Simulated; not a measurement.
# Timings for OsTe2: PBE and r²SCAN

The system is a crystal of composition OsTe2. A relaxation of cell and atoms at the r²SCAN level (12 atoms, 6×6×6 k mesh) needed 3.6 min, on 1 thread of an Intel Xeon Platinum 8375C (Ice Lake). Every run below took under five minutes.

Starting cell: 12 atoms, space group Pa-3, edges of 6.439 Å, angles of 90°, 22.25 Å³ per atom. Relaxations of cell and atoms, run with an electronic-structure code. Settings: a 6×6×6 k mesh; no spin polarisation.

| Method | Basis | Relaxed volume (Å³/atom) | Gap (eV) | Wall time | Hardware |
| --- | --- | --- | --- | --- | --- |
| PBE | PAW, 420 eV | 22.59 | none | 3.6 min | 1 thread, Arm Neoverse V2 |
| r²SCAN | PAW, 500 eV | 22.27 | none | 3.6 min | 1 thread, Intel Xeon Platinum 8375C (Ice Lake) |

No cost ratio is given, since the runs differ in hardware and settings.

The r²SCAN run was launched with `dft run input.yaml --threads 1 --pin off --max-ram 2560MiB --backend cpu --events-out ev --progress --plain --runs-dir out`.

Each time is the wall time of a single run on a host shared with other jobs, which makes it rough. The program was a development build of December 2026, and later builds may differ in speed. Results belong to these settings; their convergence is not shown here.
